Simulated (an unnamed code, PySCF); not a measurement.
# The cost of calculations on B2H2F4

B2H2F4 has 8 atoms, and is taken here with a charge of +1 and with spin multiplicity 2. A run at the PBE0/def2-TZVPD level (252 basis functions) finished in 12 s in the unnamed code, on 2 threads of an Arm Neoverse V2.

Neighbour distances: B–F 1.32 to 1.55 Å, B–H 1.20 Å. Single point, run with the unnamed code. Settings: def2-TZVPD (252 functions); unrestricted. PBE0 took 12 s on 2 threads of an Arm Neoverse V2. Result: energy −449.74637 hartree.

Another geometry was used too. Neighbour distances: B–F 1.32 to 1.53 Å, B–H 1.17 Å. Single point, run with PySCF 2.14.0. Settings: 6-311G** (120 functions); unrestricted; SVWN5. Result: energy −447.07072 hartree.

The PBE0/def2-TZVPD run was launched with `dft run input.yaml --threads 2 --pin off --max-ram 5220MiB --events-out events.jsonl --progress --plain --runs-dir runs`.

Times are wall-clock times, each measured once on a host shared with other jobs, which makes it rough. The unnamed code was a development build of December 2026, and later builds may differ in speed. Unless noted, its times include a search for a lower state from other starts. The results hold for the settings shown, and need not be converged.
